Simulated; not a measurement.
# SiPH3: results and run times by method

SiPH3 has 5 atoms, and is taken here with a charge of +1 and with spin multiplicity 2. A run at the CCSDT(Q)/cc-pVDZ level (51 basis functions) needed 99 s, on 1 thread of an Arm Neoverse V1. Every run below took under five minutes.

Neighbour distances: Si–P 2.17 Å, P–H 1.41 Å, Si–H 1.52 Å. Single points, run with an electronic-structure code. Each run used 1 thread of an Arm Neoverse V1.

| Method | Basis | Energy (hartree) | Correlation energy (hartree) | Wall time | Notes |
| --- | --- | --- | --- | --- | --- |
| PBE | cc-pVDZ (51 functions) | −631.95290 | – | 2.3 s | unrestricted |
| r²SCAN | cc-pVDZ (51 functions) | −632.20638 | – | 6.5 s | unrestricted; also forces |
| HF | cc-pVDZ (51 functions) | −631.07192 | – | 1.2 s | unrestricted |
| B3LYP | cc-pVDZ (51 functions) | −632.30330 | – | 2.5 s | unrestricted |
| r²SCANh | cc-pVDZ (51 functions) | −632.20232 | – | 6.0 s | unrestricted |
| ωB97M-V | cc-pVDZ (51 functions) | −632.20761 | – | 18 s | unrestricted; also forces |
| PBE-QIDH | cc-pVDZ (51 functions) | −631.81012 | – | 3.1 s | 10 frozen orbitals; unrestricted |
| MP2 | cc-pVDZ (51 functions) | −631.25729 | −0.18537 | 1.3 s | no frozen orbitals; unrestricted |
| RPA@PBE | cc-pVDZ (51 functions) | −631.42514 | −0.38635 | 3.9 s | 10 frozen orbitals; unrestricted |
| SC-NEVPT2(3,3) | 6-31G (32 functions) | −631.05468 | – | 0.66 s | frozen core; restricted open-shell |
| CCSDT(Q) | cc-pVDZ (51 functions) | −631.30353 | −0.23161 | 99 s | 10 frozen orbitals; unrestricted |

No ratio to PBE/cc-pVDZ is drawn for the higher levels, because of different settings or searches for a lower state. ⟨S²⟩ of the unrestricted determinant reaches 1.07, against 0.75 for a pure spin state. The T1 diagnostic reaches 0.079, so coupled cluster is less dependable here than usual.

The CCSDT(Q)/cc-pVDZ run was launched with `dft run in.yaml --threads 1 --pin off --events-out ev --progress --plain --max-ram 2393MiB`.

Each time is the wall time of a single run on a host shared with other jobs, which makes it rough. The program was a development build of December 2026, and later builds may differ in speed. Unless noted, its times include a search for a lower state from other starts. The results hold for the settings shown, and need not be converged.
